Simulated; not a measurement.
C6H9Cl3MoN3: results and run times by method

C6H9Cl3MoN3 has 22 atoms, and is taken here as neutral and with spin multiplicity 4, which need not be its ground state. A run at the RPA@PBE/def2-TZVP level (484 basis functions) needed 8.6 s, on one NVIDIA H100 GPU and 2 threads of an AMD EPYC 7R13 (Zen 3), building on an earlier run.

Neighbour distances include: Mo–Cl 2.37 to 2.41 Å, Mo–N 2.08 to 2.09 Å, C–N 1.17 Å, C–C 1.45 Å. Single points, run with an electronic-structure code. Settings: def2-TZVP (484 functions); unrestricted; no search from other starts; core potential; started from an earlier run. Each run used one NVIDIA H100 GPU and 2 threads of an AMD EPYC 7R13 (Zen 3).

Method     Energy (hartree)  Correlation energy (hartree)  Dipole (D)  Wall time  Notes
PBE-D4     −1846.48217       –                             7.25        22 s       density fitting; also forces
r²SCAN-D4  −1847.22081       –                             –           22 s       density fitting
PBE0-D4    −1846.56065       –                             –           21 s       density fitting
ωB97M-V    −1847.17248       –                             –           8.5 s      density fitting
MP2        −1844.69623       −2.45623                      –           12 s       24 frozen orbitals
RPA@PBE    −1845.95404       −3.93974                      –           8.6 s      24 frozen orbitals

No ratio to PBE-D4 is drawn for the higher levels, since the runs differ in settings. ⟨S²⟩ of the unrestricted determinant reaches 4.01, against 3.75 for a pure spin state.

The RPA@PBE run was launched with:
    dft run in.yaml --threads 2 --pin off --events-out ev --progress --plain --max-ram 32768MiB --backend cuda --devices 0, --max-vram 18GiB

Each time is the wall time of a single run on a host shared with other jobs, which makes it rough. Other jobs may have used the GPU too. The program was a development build of December 2026, and later builds may differ in speed. Results belong to these settings; their convergence is not shown here.
